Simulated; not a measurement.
How long does CCSDT(Q) take for Ge2SiH?

Ge2SiH has 4 atoms, and is taken here with a charge of +1 and with spin multiplicity 1. A run at the CCSDT(Q)/cc-pVDZ level (77 basis functions) finished in 4.8 min, on 1 thread of an Arm Neoverse V2. Every run below took under ten minutes.

Neighbour distances: Ge–Ge 2.53 Å, Ge–Si 2.21 to 2.39 Å, Si–H 1.49 Å. Single points, run with an electronic-structure code.

Method         Basis                    Energy (hartree)  Correlation energy (hartree)  Wall time  Hardware                                            Notes
PBE            cc-pVDZ (77 functions)   −4442.93807       –                             29 s       1 thread, Arm Neoverse V2                           unrestricted
revPBE         cc-pVDZ (77 functions)   −4443.33841       –                             29 s       1 thread, Arm Neoverse V2                           unrestricted
r²SCAN         cc-pVDZ (77 functions)   −4443.65317       –                             91 s       1 thread, Arm Neoverse V2                           unrestricted
HF             cc-pVDZ (77 functions)   −4439.86829       –                             28 s       1 thread, Arm Neoverse V2                           unrestricted
B3LYP          cc-pVDZ (77 functions)   −4443.81295       –                             32 s       1 thread, Arm Neoverse V2                           unrestricted
PBE0           cc-pVDZ (77 functions)   −4443.06005       –                             40 s       1 thread, Arm Neoverse V2                           unrestricted
ωB97M-V        cc-pVTZ (134 functions)  −4443.60034       –                             3.1 min    1 thread, AMD EPYC 7R13 (Zen 3)                     unrestricted
PBE-QIDH       cc-pVDZ (77 functions)   −4442.17899       –                             45 s       1 thread, Arm Neoverse V2                           33 frozen orbitals; unrestricted
RPA@PBE        cc-pVDZ (77 functions)   −4440.23494       −0.41547                      39 s       1 thread, Arm Neoverse V2                           33 frozen orbitals; unrestricted
MRCISD+Q(8,8)  cc-pVDZ (77 functions)   −4440.13422       –                             39 s       1 thread, Arm Neoverse V2                           frozen core
CCSD(T)        cc-pVTZ (134 functions)  −4440.33588       −0.31218                      33 s       1 × NVIDIA H100 + 2 threads, AMD EPYC 7R13 (Zen 3)  33 frozen orbitals; unrestricted
CCSDT(Q)       cc-pVDZ (77 functions)   −4440.13756       −0.26927                      4.8 min    1 thread, Arm Neoverse V2                           33 frozen orbitals; unrestricted

No ratio to PBE/cc-pVDZ is drawn for the higher levels, because of different hardware or settings or searches for a lower state. ⟨S²⟩ of the unrestricted determinant reaches 1.04, against 0.00 for a pure spin state. The T1 diagnostic reaches 0.076, so coupled cluster is less dependable here than usual.

The CCSDT(Q)/cc-pVDZ run was launched with:
    dft run in.yaml --threads 1 --pin off --events-out ev --progress --plain --max-ram 2393MiB

Each time is the wall time of a single run on a shared host, where other jobs can slow it. Other jobs may have used the GPU too. The times of the program are those of a development build of December 2026. Unless noted, its times include a search for a lower state from other starts. The results hold for the settings shown, and need not be converged.
